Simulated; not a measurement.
# How long does CCSDT(Q) take for GeSiHO?

GeSiHO has 4 atoms, and is taken here with a charge of +1 and with spin multiplicity 1. A run at the CCSDT(Q)/cc-pVDZ level (64 basis functions) took 57 s, on 1 thread of an Arm Neoverse V1. Every run below took under five minutes.

Neighbour distances: Ge–Si 2.20 Å, Si–O 1.64 Å, O–H 0.96 Å. Single points, computed with an electronic-structure code. Settings: cc-pVDZ (64 functions). Each one ran with 1 thread of an Arm Neoverse V1.

| Method | Energy (hartree) | Correlation energy (hartree) | Wall time | Notes |
| --- | --- | --- | --- | --- |
| LDA | −2437.10697 | – | 5.5 s | unrestricted |
| PBE | −2441.43071 | – | 12 s | unrestricted |
| r²SCAN | −2441.88923 | – | 43 s | unrestricted |
| HF | −2439.41507 | – | 12 s | unrestricted |
| B3LYP | −2442.02785 | – | 13 s | unrestricted |
| PBE0 | −2441.49973 | – | 13 s | unrestricted |
| ωB97M-V | −2441.81013 | – | 69 s | unrestricted |
| B2PLYP | −2441.36106 | – | 27 s | 20 frozen orbitals; unrestricted |
| MP2 | −2457.45180 | −0.32750 | 13 s | 15 frozen orbitals; unrestricted; scalar-relativistic |
| RPA@PBE | −2439.90330 | −0.52914 | 14 s | 20 frozen orbitals; unrestricted |
| MRCISD+Q(8,8) | −2439.75387 | – | 40 s | frozen core |
| CCSD(T) | −2439.75619 | −0.37019 | 6.0 s | 20 frozen orbitals |
| CCSDT(Q) | −2439.76023 | −0.37422 | 57 s | 20 frozen orbitals |

With matching settings and hardware, CCSD(T) took about 0.15 times as long as MRCISD+Q(8,8), and CCSDT(Q) about 1.4 times. A ratio under one can come from fewer iterations or a quieter host. ⟨S²⟩ of the unrestricted determinant reaches 1.02, against 0.00 for a pure spin state. CCSDT(Q) lies 4.04 millihartree below CCSD(T).

The CCSDT(Q) run was launched with `dft run in.yaml --threads 1 --pin off --events-out ev --progress --plain --max-ram 2393MiB`.

Times are wall-clock times, each measured once on a shared host, where other jobs can slow it. The times of the program are those of a development build of December 2026. Unless noted, its times include a search for a lower state from other starts. Results belong to these settings; their convergence is not shown here.
